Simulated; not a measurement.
# Timings for C12H4N4: PBE, B3LYP and more

C12H4N4 (SMILES N#CC(C#N)=c1ccc(=C(C#N)C#N)cc1) has 20 atoms, and is taken here as neutral and with spin multiplicity 3, which need not be its ground state. A run at the B3LYP-D3(BJ)/def2-SVP level (244 basis functions) took 37 s, on 4 threads of an Arm Neoverse V2. Every run below took under a minute.

Neighbour distances: C–N 1.18 Å, C–C 1.37 to 1.44 Å, C–H 1.10 Å. Single points, computed with an electronic-structure code. Settings: def2-SVP (244 functions); unrestricted; no search from other starts. Hardware for each run: 4 threads of an Arm Neoverse V2.

| Method | Energy (hartree) | Wall time | Notes |
| --- | --- | --- | --- |
| PBE-D4 | −677.26917 | 7.5 s | started from an earlier run |
| B3LYP-D3(BJ) | −678.08613 | 37 s | also forces |
| PBE0-D4 | −677.26944 | 12 s |  |

No ratio to PBE-D4 is drawn for B3LYP-D3(BJ) or PBE0-D4, since the runs differ in settings.

The B3LYP-D3(BJ) run was launched with `dft run in.yaml --threads 4 --pin off --events-out ev --progress --plain --max-ram 6963MiB`.

Times are wall-clock times, each measured once on a shared host, where other jobs can slow it. The times of the program are those of a development build of December 2026. Results belong to these settings; their convergence is not shown here.
